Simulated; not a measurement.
# What PBE and HSE06 cost for RbVO3

The system is a crystal of composition RbVO3. A run at the HSE06 level (5 atoms, 6×4×4 k mesh) finished in 14 min, on 1 thread of an Arm Neoverse V1.

Cell: 5 atoms, space group Amm2, edges of 3.311, 4.982 and 4.982 Å, angles of 89.3°, 90° and 90°, 16.44 Å³ per atom. Single points, run with an electronic-structure code. Settings: no spin polarisation. Each one ran with 1 thread of an Arm Neoverse V1.

| Method | Basis | k mesh | Gap (eV) | Pressure (GPa) | Largest force (eV/Å) | Wall time | Notes |
| --- | --- | --- | --- | --- | --- | --- | --- |
| PBE | PAW, 420 eV | 8×6×6 | 2.68 | – | – | 16 s | started from an earlier run; also analysis of states |
| r²SCAN | PAW, 500 eV | 8×6×6 | 3.00 | −3.5 | 0.491 | 34 s | also forces and stress |
| HSE06 | PAW, 420 eV | 6×4×4 | 4.14 | −4.7 | 1.313 | 14 min | also forces, stress, bands on a path, DOS and populations |

No ratio to PBE is drawn for r²SCAN or HSE06, since the runs differ in settings.

The HSE06 run was launched with `dft run input.yaml --threads 1 --pin off --max-ram 2560MiB --backend cpu --events-out ev --progress --plain --runs-dir out`.

Times are wall-clock times, each measured once on a host shared with other jobs, which makes it rough. The program was a development build of December 2026, and later builds may differ in speed. Gaps are read on the k mesh, which can miss the band edges. Results belong to these settings; their convergence is not shown here.
